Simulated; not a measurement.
# RhS2: results and run times by method

The system is a crystal of composition RhS2. A relaxation of cell and atoms at the r²SCAN level (3 atoms, 6×6×6 k mesh) needed 8.6 s, on 1 thread of a virtual AMD Turin (Zen 5).

Starting cell: 3 atoms, space group Fm-3m, edges of 3.926 Å, angles of 60°, 14.26 Å³ per atom. Relaxations of cell and atoms, run with an electronic-structure code. Settings: a 6×6×6 k mesh; no spin polarisation.

| Method | Basis | Relaxed volume (Å³/atom) | Gap (eV) | Wall time | Hardware |
| --- | --- | --- | --- | --- | --- |
| PBE | PAW, 420 eV | 16.46 | none | 5.6 s | 1 thread, Arm Neoverse V1 |
| r²SCAN | PAW, 500 eV | 16.31 | none | 8.6 s | 1 thread, virtual AMD Turin (Zen 5) |

No ratio is drawn from the two times, since the runs differ in hardware and settings.

The r²SCAN run was launched with `dft run input.yaml --threads 1 --pin off --max-ram 3072MiB --backend cpu --events-out ev --progress --plain --runs-dir out`.

Each time is the wall time of a single run on a shared host, where other jobs can slow it. The times of the program are those of a development build of December 2026. Results belong to these settings; their convergence is not shown here.
